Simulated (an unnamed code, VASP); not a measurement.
# YSi23HO48 at 3 levels of theory: results, times and hardware

The system is a supercell of composition YSi23HO48. A run at the HSE06 level (73 atoms, 1×1×1 k mesh) took 9.3 min in VASP, on one NVIDIA H100 GPU and 4 MPI ranks on an AMD EPYC 7R13 (Zen 3).

Cell: 73 atoms, edges of 10.042, 10.042 and 11.019 Å, angles of 90°, 90° and 120°, 13.18 Å³ per atom. Single points with forces and stress, computed with VASP 6.6.1. Settings: a 1×1×1 k mesh; no spin polarisation.

| Method | Basis | Gap (eV) | Pressure (GPa) | Largest force (eV/Å) | Wall time | Hardware | Notes |
| --- | --- | --- | --- | --- | --- | --- | --- |
| PBE | PAW (H, O, Si, Y_sv), 520 eV | 5.11 | 1.3 | 0.085 | 2.5 min | 1 × NVIDIA H100 + 1 MPI rank, AMD EPYC 7R13 (Zen 3) | also fields on a grid |
| r²SCAN | PAW (H, O, Si, Y_sv), 580 eV | 5.71 | −3.9 | 0.423 | 6.2 min | 1 × NVIDIA H100 + 1 MPI rank, AMD EPYC 7R13 (Zen 3) | also fields on a grid |
| HSE06 | PAW (H, O, Si, Y_sv), 520 eV | 6.88 | −4.0 | 0.520 | 9.3 min | 1 × NVIDIA H100 + 4 MPI ranks, AMD EPYC 7R13 (Zen 3) | PRECFOCK = Fast |

No ratio to PBE is drawn for r²SCAN or HSE06, since the runs differ in hardware or settings. From PBE to HSE06 the gap goes from 5.11 to 6.88 eV. The times of r²SCAN and HSE06 include a first step with PBE, which took 2.2 min and 2.1 min. A busy host probably lengthened the runs of PBE and r²SCAN.

The cell is the same as above. Single points with forces, run with the unnamed code. Settings: no spin polarisation. Each one ran with 8 threads of an Arm Neoverse V2.

| Method | Basis | k mesh | Gap (eV) | Largest force (eV/Å) | Notes |
| --- | --- | --- | --- | --- | --- |
| PBE | PAW (an earlier set), 420 eV | 2×2×2 shifted | 5.49 | 0.023 | started from an earlier run; also populations and analysis of states |
| r²SCAN | PAW (an earlier set), 500 eV | 1×1×1 | 5.72 | 0.496 |  |
| HSE06 | PAW (an earlier set), 420 eV | 1×1×1 | 6.88 | 0.582 | started from an earlier run; also populations and analysis of states |

No ratio to PBE is drawn for r²SCAN or HSE06, since the runs differ in settings.

Each step of the HSE06 (VASP) run was launched with `mpirun -np 4 vasp_gam > vasp.out`.

Times are wall-clock times, each measured once on a host shared with other jobs, which makes it rough. Other jobs may have used the GPU too. The unnamed code was a development build of December 2026. Gaps lie between the cell's highest filled and lowest empty level on the k mesh. The 1×1×1 mesh is coarse, and a denser one would cost more. Results belong to these settings; their convergence is not shown here.
